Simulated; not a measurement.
# Timings for C5H15GeN: BLYP, CCSD(T) and more

C5H15GeN (SMILES CC[N]([GeH3])C(C)C) has 22 atoms, and is taken here as neutral and with spin multiplicity 1. A run at the CCSD(T)/def2-TZVPP level (444 basis functions) took 23 s, on one NVIDIA H100 GPU and 4 threads of an AMD EPYC 7R13 (Zen 3). Every run below took under a minute.

Neighbour distances include: Ge–N 1.84 Å, C–N 1.46 Å, C–C 1.52 Å, Ge–H 1.54 to 1.55 Å. Single points, run with an electronic-structure code. Each one ran with one NVIDIA H100 GPU and 4 threads of an AMD EPYC 7R13 (Zen 3).

| Method | Basis | Energy (hartree) | Correlation energy (hartree) | HOMO–LUMO gap (eV) | Dipole (D) | Wall time | Notes |
| --- | --- | --- | --- | --- | --- | --- | --- |
| BLYP-D4 | def2-TZVPP (444 functions) | −2331.33953 | – | 4.77 | – | 3.2 s |  |
| revPBE-D4 | def2-TZVPP (444 functions) | −2331.20970 | – | 4.88 | – | 3.1 s |  |
| B97M-V | def2-TZVPP (444 functions) | −2331.01554 | – | 5.34 | – | 3.1 s |  |
| r²SCAN-D4 | def2-TZVPP (444 functions) | −2331.23745 | – | 5.44 | 0.72 | 3.5 s | also forces |
| HSE06-D4 | def2-TZVPP (444 functions) | −2330.82408 | – | 6.13 | – | 3.1 s |  |
| PBE0-D4 | def2-TZVPP (444 functions) | −2330.84097 | – | 6.90 | – | 3.6 s |  |
| r²SCANh-D4 | def2-TZVPP (444 functions) | −2331.22149 | – | 6.20 | – | 5.5 s |  |
| B2PLYP | def2-TZVPP (444 functions) | −2330.78901 | – | – | – | 2.9 s | 15 frozen orbitals |
| MP2 | def2-QZVPP (881 functions) | −2329.72231 | −1.70052 | – | – | 5.5 s | 15 frozen orbitals |
| RPA@PBE | def2-TZVPP (444 functions) | −2330.14949 | −2.27218 | – | – | 7.0 s | 15 frozen orbitals |
| CCSD(T) | def2-TZVPP (444 functions) | −2329.46177 | −1.49421 | – | – | 23 s | 15 frozen orbitals |

No ratio to BLYP-D4/def2-TZVPP is drawn for the higher levels, because of different settings or a GPU on a shared host.

The CCSD(T)/def2-TZVPP run was launched with `dft run in.yaml --threads 4 --pin off --events-out ev --progress --plain --max-ram 41984MiB --backend cuda --devices 0, --max-vram 37GiB`.

Each time is the wall time of a single run on a shared host, where other jobs can slow it. Other jobs may have used the GPU too. The program was a development build of December 2026, and later builds may differ in speed. Unless noted, its times include a search for a lower state from other starts. The results hold for the settings shown, and need not be converged.
